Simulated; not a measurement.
# B2SiNH4F at 11 levels of theory: results, times and hardware

B2SiNH4F (SMILES NB1[SiH2]B1F) has 9 atoms, and is taken here as neutral and with spin multiplicity 1. A run at the CCSD(T)/def2-TZVPP level (222 basis functions) finished in 90 s, on 2 threads of an AMD EPYC 7R43 (Zen 3). Every run below took under five minutes.

Neighbour distances include: B–Si 1.93 to 2.21 Å, B–F 1.33 Å, B–N 1.37 Å, B–B 1.59 Å. Single points, computed with an electronic-structure code. Hardware for each run: 2 threads of an AMD EPYC 7R43 (Zen 3).

| Method | Basis | Energy (hartree) | Correlation energy (hartree) | HOMO–LUMO gap (eV) | Dipole (D) | Wall time | Notes |
| --- | --- | --- | --- | --- | --- | --- | --- |
| LDA | def2-TZVPP (222 functions) | −493.48239 | – | 2.68 | – | 1.4 s |  |
| revPBE-D4 | def2-TZVPP (222 functions) | −496.18913 | – | 2.76 | – | 2.4 s |  |
| B97M-V | def2-TZVPP (222 functions) | −496.20058 | – | 3.09 | – | 9.0 s |  |
| r²SCAN-D4 | def2-TZVPP (222 functions) | −496.16166 | – | 3.05 | 3.74 | 4.7 s | also forces |
| HSE06-D4 | def2-TZVPP (222 functions) | −495.92688 | – | 3.74 | – | 3.3 s |  |
| PBE0-D4 | def2-TZVPP (222 functions) | −495.94402 | – | 4.50 | – | 3.1 s |  |
| r²SCANh-D4 | def2-TZVPP (222 functions) | −496.14872 | – | 3.70 | – | 4.9 s |  |
| B2PLYP | def2-TZVPP (222 functions) | −496.01957 | – | – | – | 6.5 s | 9 frozen orbitals |
| MP2 | def2-QZVPP (418 functions) | −495.45140 | −0.83339 | – | – | 21 s | 9 frozen orbitals |
| RPA@PBE | def2-TZVPP (222 functions) | −495.81500 | −1.27522 | – | – | 6.0 s | 9 frozen orbitals |
| CCSD(T) | def2-TZVPP (222 functions) | −495.44362 | −0.84325 | – | – | 90 s | 9 frozen orbitals |

At the same numerical settings on the same kind of machine, B2PLYP/def2-TZVPP took about 4.5 times as long as LDA/def2-TZVPP, RPA@PBE/def2-TZVPP about 4.1 times and CCSD(T)/def2-TZVPP about 62 times. No ratio to LDA/def2-TZVPP is drawn for r²SCAN-D4/def2-TZVPP or MP2/def2-QZVPP, since the runs differ in settings.

The CCSD(T)/def2-TZVPP run was launched with `dft run in.yaml --threads 2 --pin off --events-out ev --progress --plain --max-ram 4352MiB`.

Each time is the wall time of a single run on a shared host, where other jobs can slow it. The program was a development build of December 2026, and later builds may differ in speed. Unless noted, its times include a search for a lower state from other starts. Results belong to these settings; their convergence is not shown here.
